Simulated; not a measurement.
# The cost of calculations on Ti8O15

The system is a supercell of composition Ti8O15. A run at the HSE06 level (23 atoms, 1×1×1 shifted k mesh) needed 19 s, on 8 threads of an Arm Neoverse V2, building on an earlier run. Every run below took under a minute.

Cell: 23 atoms, edges of 7.597, 7.597 and 5.545 Å, angles of 110°, 110° and 90°, 12.17 Å³ per atom. Single points with forces, computed with an electronic-structure code. Settings: a 1×1×1 shifted k mesh; no spin polarisation. Each run used 8 threads of an Arm Neoverse V2.

| Method | Basis | Gap (eV) | Largest force (eV/Å) | Wall time | Notes |
| --- | --- | --- | --- | --- | --- |
| PBE | PAW (an earlier set), 550 eV | 0.39 | 0.024 | 2.5 s |  |
| r²SCAN | PAW (an earlier set), 500 eV | 0.50 | 0.256 | 3.6 s |  |
| HSE06 | PAW (an earlier set), 420 eV | 1.31 | 0.458 | 19 s | started from an earlier run; also populations and analysis of states |

No ratio to PBE is drawn for r²SCAN or HSE06, since the runs differ in settings. At one k point in this cell, the results of HSE06 may be off.

The HSE06 run was launched with `dft run input.yaml --threads 8 --pin off --max-ram 18841MiB --backend cpu --events-out ev --progress --plain --runs-dir out`.

Times are wall-clock times, each measured once on a shared host, where other jobs can slow it. The program was a development build of December 2026, and later builds may differ in speed. Gaps lie between the cell's highest filled and lowest empty level on the k mesh. The 1×1×1 mesh is coarse, and a denser one would cost more. The results hold for the settings shown, and need not be converged.
